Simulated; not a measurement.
# How long does r²SCAN take for GaAlGeH3F?

GaAlGeH3F (SMILES [F][AlH-]1[Ga+][GeH2]1) has 7 atoms, and is taken here as neutral and with spin multiplicity 1. A run at the r²SCAN-D4/def2-SVP level (111 basis functions) finished in 1.1 s, on 2 threads of an Intel Xeon 6975P-C (Granite Rapids). Every run below took under ten seconds.

Neighbour distances include: Ga–Ge 2.81 Å, Al–Ge 2.46 Å, Ga–Al 2.74 Å, Al–F 1.66 Å. Single points, run with an electronic-structure code. Each one ran with 2 threads of an Intel Xeon 6975P-C (Granite Rapids).

| Method | Basis | Energy (hartree) | HOMO–LUMO gap (eV) | Wall time | Notes |
| --- | --- | --- | --- | --- | --- |
| r²SCAN-D4 | def2-SVP (111 functions) | −4345.22711 | 2.62 | 1.1 s | no search from other starts |
| HF | STO-3G (53 functions) | −4291.26996 | – | 1.0 s |  |

No ratio is drawn from the two times, since the runs differ in settings.

The r²SCAN-D4/def2-SVP run was launched with `dft run input.yaml --threads 2 --pin off --max-ram 4350MiB --events-out events.jsonl --progress --plain --runs-dir runs`.

Times are wall-clock times, each measured once on a shared host, where other jobs can slow it. The times of the program are those of a development build of December 2026. Unless noted, its times include a search for a lower state from other starts. Results belong to these settings; their convergence is not shown here.
